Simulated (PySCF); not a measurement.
# C6H10O2: results and run times by method

C6H10O2 (SMILES CC=C(CC)C(=O)O) has 18 atoms, and is taken here as neutral and with spin multiplicity 1. An NMR calculation at the PBE0/pcSseg-1 level (186 basis functions) took 22 s in PySCF, on 1 thread of an Arm Neoverse V2. Every run below took under a minute.

Neighbour distances: C–O 1.21 to 1.35 Å, C–C 1.35 to 1.53 Å, O–H 0.97 Å, C–H 1.10 Å. NMR calculation, computed with PySCF 2.14.0 (with in-house routines). Settings: pcSseg-1 (186 functions); density fitting. PBE0 took 22 s on 1 thread of an Arm Neoverse V2. Result: mean C shielding 98.5 ppm, mean H shielding 28.63 ppm, HOMO–LUMO gap 6.36 eV.

The geometry is the same as above. Single point, computed with PySCF 2.14.0 (with in-house routines). Settings: ma-def2-SVP (194 functions); density fitting; continuum solvent, dichloromethane. ωB97X-D3(BJ) took 12 s on 1 thread of an Arm Neoverse V2. Result: energy −385.01193 hartree, HOMO–LUMO gap 10.67 eV, dipole 2.58 D.

Each time is the wall time of a single run on a host shared with other jobs, which makes it rough. Results belong to these settings; their convergence is not shown here.
